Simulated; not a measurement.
# Si48C47 at 3 levels of theory: results, times and hardware

The system is a supercell of composition Si48C47 with a charge of −2 per cell. A run at the HSE06 level (95 atoms, 1×1×1 shifted k mesh) took 25 s, on one NVIDIA H100 GPU and 4 threads of an AMD EPYC 7R13 (Zen 3), building on an earlier run. Every run below took under a minute.

Cell: 95 atoms, edges of 10.718, 10.718 and 10.129 Å, angles of 90°, 90° and 120°, 10.61 Å³ per atom. Single points with forces, computed with an electronic-structure code. Settings: no spin polarisation. Hardware for each run: one NVIDIA H100 GPU and 4 threads of an AMD EPYC 7R13 (Zen 3).
- PBE (plane waves to 420 eV with PAW (an earlier set); 2×2×2 shifted mesh; started from an earlier run; also populations and analysis of states): 8.9 s; gap 0.68 eV, largest force 0.110 eV/Å
- r²SCAN (plane waves to 500 eV with PAW (an earlier set); 1×1×1 shifted mesh): 3.1 s; gap 1.12 eV, largest force 0.154 eV/Å
- HSE06 (plane waves to 420 eV with PAW (an earlier set); 1×1×1 shifted mesh; started from an earlier run; also populations and analysis of states): 25 s; gap 1.54 eV, largest force 0.189 eV/Å

No ratio to PBE is drawn for r²SCAN or HSE06, since the runs differ in settings.

Times are wall-clock times, each measured once on a host shared with other jobs, which makes it rough. Other jobs may have used the GPU too. The program was a development build of December 2026, and later builds may differ in speed. Gaps lie between the cell's highest filled and lowest empty level on the k mesh. The results hold for the settings shown, and need not be converged.
